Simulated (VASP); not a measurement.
# Mg3Zn13Si16P32: results and run times by method

The system is a periodic cell of composition Mg3Zn13Si16P32. A run at the HSE06 level (64 atoms, 1×1×1 k mesh) took 9.7 min in VASP, on one NVIDIA H100 GPU and 1 MPI rank on an Intel Xeon Platinum 8481C (Sapphire Rapids).

Cell: 64 atoms, space group P1, edges of 10.820, 10.813 and 10.438 Å, angles of 90°, 19.08 Å³ per atom. Single points with forces and stress, computed with VASP 6.6.1. Settings: plane waves to 520 eV with PAW (Mg, P, Si, Zn); no spin polarisation.
- PBEsol (1×1×1 shifted mesh; symmetry off; also fields on a grid): 29 min with 1 MPI rank on an Intel Xeon Platinum 8375C (Ice Lake); gap 1.81 eV, pressure 0.1 GPa, largest force 0.091 eV/Å
- HSE06 (1×1×1 mesh; PRECFOCK = Fast): 9.7 min on one NVIDIA H100 GPU and 1 MPI rank on an Intel Xeon Platinum 8481C (Sapphire Rapids); gap 1.99 eV, pressure 1.6 GPa, largest force 0.542 eV/Å

No cost ratio is given, since the runs differ in hardware and settings. The time of HSE06 includes a first step with PBE, which took 85 s.

Each step of the HSE06 run was launched with `mpirun -np 1 vasp_gam > vasp.out`.

Times are wall-clock times, each measured once on a shared host, where other jobs can slow it. Other jobs may have used the GPU too. Gaps are read on the k mesh, which can miss the band edges. Results belong to these settings; their convergence is not shown here.
